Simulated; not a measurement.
What PBE and CCSD(T) cost for C2HS

C2HS (SMILES [C]1=CS1) has 4 atoms, and is taken here as neutral and with spin multiplicity 2. A run at the CCSD(T)/def2-TZVPP level (118 basis functions) finished in 18 s, on 2 threads of an Arm Neoverse V1. Every run below took under a minute.

Neighbour distances: C–S 1.71 to 1.89 Å, C–C 1.33 Å, C–H 1.08 Å. Single points, computed with an electronic-structure code. Settings: def2-TZVPP (118 functions); unrestricted. Each run used 2 threads of an Arm Neoverse V1.

Method     Energy (hartree)  Correlation energy (hartree)  Wall time  Notes
PBE-D4     −474.63272        –                             1.8 s
r²SCAN-D4  −474.82405        –                             3.5 s
B3LYP-D4   −474.91705        –                             1.8 s
PBE0-D4    −474.66362        –                             1.8 s
ωB97M-V    −474.84688        –                             6.5 s
CCSD(T)    −474.24920        −0.50121                      18 s       7 frozen orbitals

No ratio to PBE-D4 is drawn for the higher levels, because of different settings or searches for a lower state.

The CCSD(T) run was launched with:
    dft run in.yaml --threads 2 --pin off --events-out ev --progress --plain --max-ram 4352MiB

Times are wall-clock times, each measured once on a host shared with other jobs, which makes it rough. The times of the program are those of a development build of December 2026. Unless noted, its times include a search for a lower state from other starts. Results belong to these settings; their convergence is not shown here.
